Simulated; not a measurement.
# C2H4GaO: results and run times by method

C2H4GaO has 8 atoms, and is taken here as neutral and with spin multiplicity 2. A run at the r²SCAN-D4/def2-SVP level (94 basis functions) finished in 6.0 s, on 2 threads of an Intel Xeon at 2.5 GHz (Skylake/Cascade Lake).

Neighbour distances: Ga–O 1.79 Å, C–O 1.34 Å, C–C 1.33 Å, C–H 1.07 to 1.09 Å. No bond of normal length joins C2H3GaO and H, which come within 1.97 Å. Single points, computed with an electronic-structure code. Settings: unrestricted. Each one ran with 2 threads of an Intel Xeon at 2.5 GHz (Skylake/Cascade Lake).
- r²SCAN-D4 (def2-SVP, 94 functions; no search from other starts): 6.0 s; energy −2078.17091 hartree
- HF (STO-3G, 37 functions): 17 s; energy −2051.83373 hartree

No cost ratio is given, since the runs differ in settings. ⟨S²⟩ of the unrestricted determinant reaches 1.25, against 0.75 for a pure spin state.

The r²SCAN-D4/def2-SVP run was launched with `dft run input.yaml --threads 2 --pin off --max-ram 4350MiB --events-out events.jsonl --progress --plain --runs-dir runs`.

Each time is the wall time of a single run on a host shared with other jobs, which makes it rough. The program was a development build of December 2026, and later builds may differ in speed. Unless noted, its times include a search for a lower state from other starts. Results belong to these settings; their convergence is not shown here.
